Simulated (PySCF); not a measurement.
# TbCl2 at 2 levels of theory: results, times and hardware

TbCl2 has 3 atoms, and is taken here with a charge of +1 and with spin multiplicity 1. A run at the TPSSh level (69 basis functions) took 2.1 s in PySCF, on 2 threads of an Arm Neoverse V2, building on an earlier run. Every run below took under ten seconds.

Neighbour distances: Tb–Cl 2.38 Å. Single points with forces, computed with PySCF 2.14.0. Settings: Tb lcecp-1-SVP with ECP54, Cl def2-SVP (69 functions); density fitting; 8 f electrons in the core, outside the multiplicity; started from an earlier run. Hardware for each run: 2 threads of an Arm Neoverse V2.
- r²SCAN: 2.2 s; energy −956.46263 hartree, HOMO–LUMO gap 4.49 eV
- TPSSh: 2.1 s; energy −956.53208 hartree, HOMO–LUMO gap 4.78 eV

No ratio is drawn from the two times, because of a start from an earlier run.

The TPSSh run was launched with `OMP_NUM_THREADS=2 python run.py`.

Times are wall-clock times, each measured once on a shared host, where other jobs can slow it. The results hold for the settings shown, and need not be converged.
